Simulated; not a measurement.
# The cost of calculations on CH4Al2N

CH4Al2N (SMILES [CH3][Al][NH][Al]) has 8 atoms, and is taken here as neutral and with spin multiplicity 2. A run at the CCSD(T)/def2-SVP level (84 basis functions) took 7.8 s, on 2 threads of an Arm Neoverse V1.

Neighbour distances: Al–N 1.82 Å, Al–C 1.98 Å, N–H 1.03 Å, C–H 1.10 Å. Single points, run with an electronic-structure code. Settings: unrestricted. Each run used 2 threads of an Arm Neoverse V1.
- PBE0 (def2-TZVPD, 196 functions; also forces): 11 s; energy −579.84630 hartree, dipole 1.46 D
- MP2 (def2-TZVPP, 202 functions; 12 frozen orbitals): 14 s; energy −579.06468 hartree, correlation energy −0.50194 hartree
- CCSD(T) (def2-SVP, 84 functions; 12 frozen orbitals): 7.8 s; energy −578.74158 hartree, correlation energy −0.46005 hartree

No ratio to PBE0/def2-TZVPD is drawn for MP2/def2-TZVPP or CCSD(T)/def2-SVP, since the runs differ in settings.

The CCSD(T)/def2-SVP run was launched with `dft run input.yaml --threads 2 --pin off --max-ram 4350MiB --events-out events.jsonl --progress --plain --runs-dir runs`.

Times are wall-clock times, each measured once on a host shared with other jobs, which makes it rough. The times of the program are those of a development build of December 2026. Unless noted, its times include a search for a lower state from other starts. Results belong to these settings; their convergence is not shown here.
